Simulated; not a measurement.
# How long does PBE-QIDH take for C2H9AlSn?

C2H9AlSn (SMILES [CH3][AlH][CH2][SnH3]) has 13 atoms, and is taken here as neutral and with spin multiplicity 3, which need not be its ground state. A run at the PBE-QIDH/def2-SVP level (117 basis functions) needed 33 s, on 4 threads of an Arm Neoverse V2. Every run below took under a minute.

Neighbour distances include: Sn–C 2.15 Å, Al–C 1.94 to 1.95 Å, Sn–H 1.71 to 1.72 Å, Al–H 1.59 Å. Single point with forces, computed with an electronic-structure code. Settings: def2-mTZVP (123 functions); restricted open-shell; no search from other starts; core potential. CAM-B3LYP-D3(BJ) took 3.0 s on 4 threads of an Arm Neoverse V2. Result: energy −538.09290 hartree, dipole 3.99 D.

Another geometry was used too. Neighbour distances include: Al–Sn 3.02 Å, Sn–C 2.05 Å, Al–C 1.79 to 2.16 Å, Sn–H 1.57 to 2.06 Å. No bond of normal length joins C2H7AlSn, H and H, which come within 1.34 Å. The geometry need not be a minimum. Single point with forces, computed with an electronic-structure code. Settings: def2-SVP (117 functions); unrestricted; core potential. PBE-QIDH (11 frozen orbitals) took 33 s on 4 threads of an Arm Neoverse V2. Result: energy −537.22737 hartree.

The PBE-QIDH/def2-SVP run was launched with `dft run in.yaml --threads 4 --pin off --events-out ev --progress --plain --max-ram 10444MiB`.

Each time is the wall time of a single run on a host shared with other jobs, which makes it rough. The program was a development build of December 2026, and later builds may differ in speed. Unless noted, its times include a search for a lower state from other starts. The results hold for the settings shown, and need not be converged.
